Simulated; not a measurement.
# BSi2H2F: results and run times by method

BSi2H2F (SMILES F[SiH]B=[SiH+]) has 6 atoms, and is taken here with a charge of +1 and with spin multiplicity 2. A run at the r²SCAN-D4/def2-SVP level (74 basis functions) needed 2.2 s, on 1 thread of an Intel Xeon 6975P-C (Granite Rapids).

Neighbour distances: Si–F 1.60 Å, B–Si 1.80 to 1.86 Å, Si–H 1.45 to 1.46 Å. Single points, run with an electronic-structure code. Settings: unrestricted. Hardware for each run: 1 thread of an Intel Xeon 6975P-C (Granite Rapids).

| Method | Basis | Energy (hartree) | Wall time | Notes |
| --- | --- | --- | --- | --- |
| r²SCAN-D4 | def2-SVP (74 functions) | −704.09669 | 2.2 s | no search from other starts |
| HF | STO-3G (30 functions) | −694.43482 | 0.82 s |  |

No cost ratio is given, since the runs differ in settings. ⟨S²⟩ of the unrestricted determinant reaches 1.43, against 0.75 for a pure spin state.

The r²SCAN-D4/def2-SVP run was launched with `dft run input.yaml --threads 1 --pin off --max-ram 2610MiB --events-out events.jsonl --progress --plain --runs-dir runs`.

Times are wall-clock times, each measured once on a shared host, where other jobs can slow it. The times of the program are those of a development build of December 2026. Unless noted, its times include a search for a lower state from other starts. The results hold for the settings shown, and need not be converged.
